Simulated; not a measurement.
# What HF and r²SCAN cost for SnAsPH5

SnAsPH5 (SMILES [AsH-][PH2+][SnH2]) has 8 atoms, and is taken here as neutral and with spin multiplicity 2. A run at the r²SCAN-D4/def2-SVP level (101 basis functions) took 3.3 s, on 2 threads of an Arm Neoverse V2. Every run below took under ten seconds.

Neighbour distances include: Sn–P 2.60 Å, As–P 2.23 Å, Sn–H 1.78 to 1.79 Å, As–H 1.50 Å. Single points, computed with an electronic-structure code. Settings: unrestricted. Each run used 2 threads of an Arm Neoverse V2.

| Method | Basis | Energy (hartree) | Wall time | Notes |
| --- | --- | --- | --- | --- |
| r²SCAN-D4 | def2-SVP (101 functions) | −2794.14622 | 3.3 s | no search from other starts; core potential |
| HF | STO-3G (59 functions) | −8512.33916 | 1.0 s |  |

No ratio is drawn from the two times, since the runs differ in settings.

The r²SCAN-D4/def2-SVP run was launched with `dft run input.yaml --threads 2 --pin off --max-ram 4350MiB --events-out events.jsonl --progress --plain --runs-dir runs`.

Each time is the wall time of a single run on a host shared with other jobs, which makes it rough. The program was a development build of December 2026, and later builds may differ in speed. Unless noted, its times include a search for a lower state from other starts. Results belong to these settings; their convergence is not shown here.
